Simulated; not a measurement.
# K3YV2O8 at 2 levels of theory: results, times and hardware

The system is a crystal of composition K3YV2O8. A run at the r²SCAN level (14 atoms, 5×5×3 k mesh) took 21 s, on 1 thread of an Intel Xeon 6975P-C (Granite Rapids). Every run below took under a minute.

Cell: 14 atoms, space group P-3m1, edges of 5.889, 5.889 and 7.630 Å, angles of 90°, 90° and 120°, 16.37 Å³ per atom. Single points with forces, stress, populations and field gradients, computed with an electronic-structure code. Settings: a 5×5×3 k mesh; no spin polarisation. Hardware for each run: 1 thread of an Intel Xeon 6975P-C (Granite Rapids).
- PBE (plane waves to 550 eV with PAW; also fields on a grid): 16 s; gap 3.36 eV, pressure 2.0 GPa, largest force 0.010 eV/Å
- r²SCAN (plane waves to 500 eV with PAW): 21 s; gap 3.73 eV, pressure −0.9 GPa, largest force 0.470 eV/Å

No cost ratio is given, since the runs differ in settings.

The r²SCAN run was launched with `dft run input.yaml --threads 1 --pin off --max-ram 3072MiB --backend cpu --events-out ev --progress --plain --runs-dir out`.

Each time is the wall time of a single run on a shared host, where other jobs can slow it. The times of the program are those of a development build of December 2026. Gaps are read on the k mesh, which can miss the band edges. The results hold for the settings shown, and need not be converged.
